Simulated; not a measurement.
# The cost of calculations on C2H6AlN

C2H6AlN has 10 atoms, and is taken here as neutral and with spin multiplicity 3, which need not be its ground state. A run at the PBE0-D4/def2-TZVP level (166 basis functions) needed 8.0 s, on 4 threads of an Arm Neoverse V1.

Neighbour distances: Al–C 2.08 Å, C–N 1.17 to 1.41 Å, Al–H 1.61 Å, C–H 1.10 Å. Single points, computed with an electronic-structure code. Settings: def2-TZVP (166 functions); unrestricted; no search from other starts. Hardware for each run: 4 threads of an Arm Neoverse V1.
- PBE-D4 (started from an earlier run): 5.0 s; energy −376.50529 hartree
- r²SCAN-D4 (started from an earlier run): 13 s; energy −376.70239 hartree
- PBE0-D4: 8.0 s; energy −376.52505 hartree

No ratio to PBE-D4 is drawn for r²SCAN-D4 or PBE0-D4, because of different settings or a start from an earlier run.

The PBE0-D4 run was launched with `dft run in.yaml --threads 4 --pin off --events-out ev --progress --plain --max-ram 3916MiB`.

Each time is the wall time of a single run on a host shared with other jobs, which makes it rough. The times of the program are those of a development build of December 2026. The results hold for the settings shown, and need not be converged.
